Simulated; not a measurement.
# How long does r²SCAN take for Ge3Si2?

The system is a crystal of composition Ge3Si2. A run at the r²SCAN level (10 atoms, 12×12×12 k mesh) needed 2.2 min, on 1 thread of an Intel Xeon 6975P-C (Granite Rapids). Every run below took under ten minutes.

Cell: 10 atoms, space group R-3m, edges of 16.439 Å, angles of 13.9°, 22.38 Å³ per atom. Single points with forces and stress, run with an electronic-structure code. Settings: a 12×12×12 k mesh; no spin polarisation. Each run used 1 thread of an Intel Xeon 6975P-C (Granite Rapids).

| Method | Basis | Gap (eV) | Pressure (GPa) | Largest force (eV/Å) | Wall time | Notes |
| --- | --- | --- | --- | --- | --- | --- |
| PBE | PAW, 420 eV | 0.32 | 0.0 | 0.002 | 7.5 min | also bands on a path, DOS, Bader charges, populations and fields on a grid |
| r²SCAN | PAW, 500 eV | 0.51 | −2.4 | 0.089 | 2.2 min |  |

No ratio is drawn from the two times, since the runs differ in settings.

The r²SCAN run was launched with `dft run input.yaml --threads 1 --pin off --max-ram 2560MiB --backend cpu --events-out ev --progress --plain --runs-dir out`.

Times are wall-clock times, each measured once on a shared host, where other jobs can slow it. The times of the program are those of a development build of December 2026. Gaps are read on the k mesh, which can miss the band edges. The results hold for the settings shown, and need not be converged.
